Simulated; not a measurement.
# Timings for CHF2GeNO: LDA, CCSD(T) and more

CHF2GeNO (SMILES O=C=[N][GeH]([F])[F]) has 7 atoms, and is taken here as neutral and with spin multiplicity 1. A run at the CCSD(T)/def2-TZVPP level (217 basis functions) finished in 91 s, on 4 threads of an Intel Xeon Platinum 8488C (Sapphire Rapids). Every run below took under five minutes.

Neighbour distances include: Ge–F 1.72 Å, Ge–N 1.80 Å, C–O 1.16 Å, C–N 1.21 Å. Single points, computed with an electronic-structure code. Each one ran with 4 threads of an Intel Xeon Platinum 8488C (Sapphire Rapids).

| Method | Basis | Energy (hartree) | Correlation energy (hartree) | HOMO–LUMO gap (eV) | Dipole (D) | Wall time | Notes |
| --- | --- | --- | --- | --- | --- | --- | --- |
| LDA | def2-TZVPP (217 functions) | −2439.91281 | – | 6.29 | – | 0.75 s |  |
| revPBE-D4 | def2-TZVPP (217 functions) | −2445.38356 | – | 6.40 | – | 1.1 s |  |
| B97M-V | def2-TZVPP (217 functions) | −2445.15850 | – | 7.04 | – | 3.3 s |  |
| r²SCAN-D4 | def2-TZVPP (217 functions) | −2445.47583 | – | 7.05 | 2.40 | 2.2 s | also forces |
| HSE06-D4 | def2-TZVPP (217 functions) | −2444.99560 | – | 8.14 | – | 1.9 s |  |
| PBE0-D4 | def2-TZVPP (217 functions) | −2445.01059 | – | 8.92 | – | 1.7 s |  |
| r²SCANh-D4 | def2-TZVPP (217 functions) | −2445.44384 | – | 7.99 | – | 2.6 s |  |
| B2PLYP | def2-TZVPP (217 functions) | −2445.06385 | – | – | – | 3.2 s | 14 frozen orbitals |
| MP2 | def2-QZVPP (404 functions) | −2444.00958 | −1.65739 | – | – | 12 s | 14 frozen orbitals |
| RPA@PBE | def2-TZVPP (217 functions) | −2444.14557 | −1.94939 | – | – | 2.9 s | 14 frozen orbitals |
| CCSD(T) | def2-TZVPP (217 functions) | −2443.64120 | −1.34833 | – | – | 91 s | 14 frozen orbitals |

With matching settings and hardware, B2PLYP/def2-TZVPP took about 3.1 times as long as revPBE-D4/def2-TZVPP, RPA@PBE/def2-TZVPP about 2.7 times and CCSD(T)/def2-TZVPP about 87 times. No ratio to revPBE-D4/def2-TZVPP is drawn for r²SCAN-D4/def2-TZVPP or MP2/def2-QZVPP, since the runs differ in settings.

The CCSD(T)/def2-TZVPP run was launched with `dft run in.yaml --threads 4 --pin off --events-out ev --progress --plain --max-ram 10444MiB`.

Each time is the wall time of a single run on a shared host, where other jobs can slow it. The times of the program are those of a development build of December 2026. Unless noted, its times include a search for a lower state from other starts. The results hold for the settings shown, and need not be converged.
